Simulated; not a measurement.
# Timings for B2SiH: PBE, CCSDT(Q) and more

B2SiH has 4 atoms, and is taken here as neutral and with spin multiplicity 6, which need not be its ground state. A run at the CCSDT(Q)/cc-pVTZ level (108 basis functions) took 35 s, on one NVIDIA H100 GPU and 2 threads of an AMD EPYC 7R13 (Zen 3). Every run below took under a minute.

Neighbour distances: B–Si 1.98 Å, B–B 1.56 Å, B–H 1.18 Å. Single points, run with an electronic-structure code.

| Method | Basis | Energy (hartree) | Correlation energy (hartree) | Wall time | Hardware | Notes |
| --- | --- | --- | --- | --- | --- | --- |
| PBE | cc-pVTZ (108 functions) | −339.30882 | – | 2.6 s | 1 × NVIDIA H100 + 2 threads, AMD EPYC 7R13 (Zen 3) | unrestricted |
| r²SCAN | cc-pVTZ (108 functions) | −339.48685 | – | 3.5 s | 1 × NVIDIA H100 + 2 threads, AMD EPYC 7R13 (Zen 3) | unrestricted |
| HF | cc-pVTZ (108 functions) | −338.69985 | – | 1.2 s | 1 thread, AMD EPYC 7R13 (Zen 3) | unrestricted |
| B3LYP | cc-pVTZ (108 functions) | −339.55843 | – | 3.5 s | 1 × NVIDIA H100 + 2 threads, AMD EPYC 7R13 (Zen 3) | unrestricted |
| PBE0 | cc-pVTZ (108 functions) | −339.34757 | – | 3.8 s | 1 × NVIDIA H100 + 2 threads, AMD EPYC 7R13 (Zen 3) | unrestricted |
| ωB97M-V | cc-pVTZ (108 functions) | −339.48402 | – | 4.3 s | 1 × NVIDIA H100 + 2 threads, AMD EPYC 7R13 (Zen 3) | unrestricted |
| B2PLYP | cc-pVTZ (108 functions) | −339.35696 | – | 4.9 s | 1 × NVIDIA H100 + 2 threads, AMD EPYC 7R13 (Zen 3) | 7 frozen orbitals; unrestricted |
| RPA@PBE | cc-pVTZ (108 functions) | −339.10717 | −0.43677 | 4.6 s | 1 × NVIDIA H100 + 2 threads, AMD EPYC 7R13 (Zen 3) | 7 frozen orbitals; unrestricted |
| SC-NEVPT2(11,11) | cc-pVDZ (51 functions) | −338.84605 | – | 6.0 s | 1 thread, Arm Neoverse V2 | frozen core; restricted open-shell |
| CCSD(T) | cc-pVTZ (108 functions) | −338.94703 | −0.24717 | 6.0 s | 1 × NVIDIA H100 + 2 threads, AMD EPYC 7R13 (Zen 3) | 7 frozen orbitals; unrestricted |
| CCSD(T) | def2-QZVPP (214 functions) | −338.96426 | −0.25833 | 22 s | 4 threads, Arm Neoverse V1 | 7 frozen orbitals; unrestricted |
| CCSDT(Q) | cc-pVTZ (108 functions) | −338.94990 | −0.25004 | 35 s | 1 × NVIDIA H100 + 2 threads, AMD EPYC 7R13 (Zen 3) | 7 frozen orbitals; unrestricted |
| full CI | STO-3G (20 functions) | −334.73413 | – | 1.4 s | 1 thread, Arm Neoverse V2 | 7 frozen orbitals; restricted open-shell; density fitting |

No ratio to PBE/cc-pVTZ is drawn for the higher levels, because of different hardware or settings or searches for a lower state. CCSDT(Q)/cc-pVTZ lies 2.87 millihartree below CCSD(T)/cc-pVTZ.

The CCSDT(Q)/cc-pVTZ run was launched with `dft run in.yaml --threads 2 --pin off --events-out ev --progress --plain --max-ram 24576MiB --backend cuda --devices 0, --max-vram 18GiB`.

Each time is the wall time of a single run on a host shared with other jobs, which makes it rough. Other jobs may have used the GPU too. The program was a development build of December 2026, and later builds may differ in speed. Unless noted, its times include a search for a lower state from other starts. The results hold for the settings shown, and need not be converged.
